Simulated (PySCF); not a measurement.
# EuOCl: results and run times by method

EuOCl has 3 atoms, and is taken here as neutral and with spin multiplicity 1. A run at the CAM-B3LYP level (65 basis functions) needed 2.4 s in PySCF, on 2 threads of an Arm Neoverse V1, building on an earlier run.

Neighbour distances: Eu–Cl 2.56 Å, Eu–O 1.83 Å. Single points with forces, run with PySCF 2.14.0. Settings: Eu lcecp-1-SVP with ECP52, O def2-SVP, Cl def2-SVP (65 functions); density fitting; 6 f electrons in the core, outside the multiplicity; started from an earlier run. Each run used 2 threads of an Arm Neoverse V1.
- M06-L: 2.4 s; energy −570.63834 hartree, HOMO–LUMO gap 3.55 eV, dipole 7.61 D
- CAM-B3LYP: 2.4 s; energy −570.58698 hartree, HOMO–LUMO gap 6.52 eV, dipole 7.71 D

No cost ratio is given, because of a start from an earlier run.

The CAM-B3LYP run was launched with `OMP_NUM_THREADS=2 python run.py`.

Times are wall-clock times, each measured once on a shared host, where other jobs can slow it. Results belong to these settings; their convergence is not shown here.
